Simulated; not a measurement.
# C7H6O3Ru at 3 levels of theory: results, times and hardware

C7H6O3Ru has 17 atoms, and is taken here with a charge of +1 and with spin multiplicity 2. A run at the PBE0-D4/def2-TZVP level (386 basis functions) took 49 s, on 4 threads of an Arm Neoverse V1. Every run below took under a minute.

Neighbour distances include: Ru–O 2.03 Å, Ru–C 1.85 to 2.33 Å, C–O 1.17 Å, C–C 1.43 to 1.45 Å. Single points, computed with an electronic-structure code. Settings: def2-TZVP (386 functions); unrestricted; no search from other starts; core potential. Each run used 4 threads of an Arm Neoverse V1.

| Method | Energy (hartree) | Wall time | Notes |
| --- | --- | --- | --- |
| PBE-D4 | −590.44284 | 16 s | started from an earlier run |
| r²SCAN-D4 | −590.74484 | 36 s | started from an earlier run |
| PBE0-D4 | −590.37373 | 49 s |  |

No ratio to PBE-D4 is drawn for r²SCAN-D4 or PBE0-D4, because of different settings or a start from an earlier run.

The PBE0-D4 run was launched with `dft run in.yaml --threads 4 --pin off --events-out ev --progress --plain --max-ram 6963MiB`.

Each time is the wall time of a single run on a shared host, where other jobs can slow it. The program was a development build of December 2026, and later builds may differ in speed. Results belong to these settings; their convergence is not shown here.
